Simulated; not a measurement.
# Timings for C5H4BNS: r²SCAN, CCSD(T) and more

C5H4BNS (SMILES Bc1csc(C#N)c1) has 12 atoms, and is taken here as neutral and with spin multiplicity 1. A run at the CCSD(T)/def2-SVP level (136 basis functions) finished in 42 s, on 2 threads of an Arm Neoverse V2.

Neighbour distances include: C–S 1.71 to 1.76 Å, C–N 1.18 Å, C–C 1.39 to 1.44 Å, B–C 1.54 Å. Single points, run with an electronic-structure code. Hardware for each run: 2 threads of an Arm Neoverse V2.
- MP2 (def2-TZVPP, 315 functions; 12 frozen orbitals): 19 s; energy −669.63473 hartree, correlation energy −1.23425 hartree
- CCSD(T) (def2-SVP, 136 functions; 12 frozen orbitals): 42 s; energy −669.05701 hartree, correlation energy −1.09913 hartree

No cost ratio is given, since the runs differ in settings.

Another geometry was used too. Neighbour distances include: C–S 1.70 to 1.75 Å, C–N 1.15 Å, C–C 1.37 to 1.42 Å, B–C 1.54 Å. Single point, computed with an electronic-structure code. Settings: def2-SVP (136 functions); no search from other starts. r²SCAN-D4 took 3.6 s on 2 threads of an Arm Neoverse V2. Result: energy −670.17353 hartree, HOMO–LUMO gap 3.83 eV.

The CCSD(T)/def2-SVP run was launched with `dft run input.yaml --threads 2 --pin off --max-ram 5220MiB --events-out events.jsonl --progress --plain --runs-dir runs`.

Each time is the wall time of a single run on a shared host, where other jobs can slow it. The program was a development build of December 2026, and later builds may differ in speed. Unless noted, its times include a search for a lower state from other starts. Results belong to these settings; their convergence is not shown here.
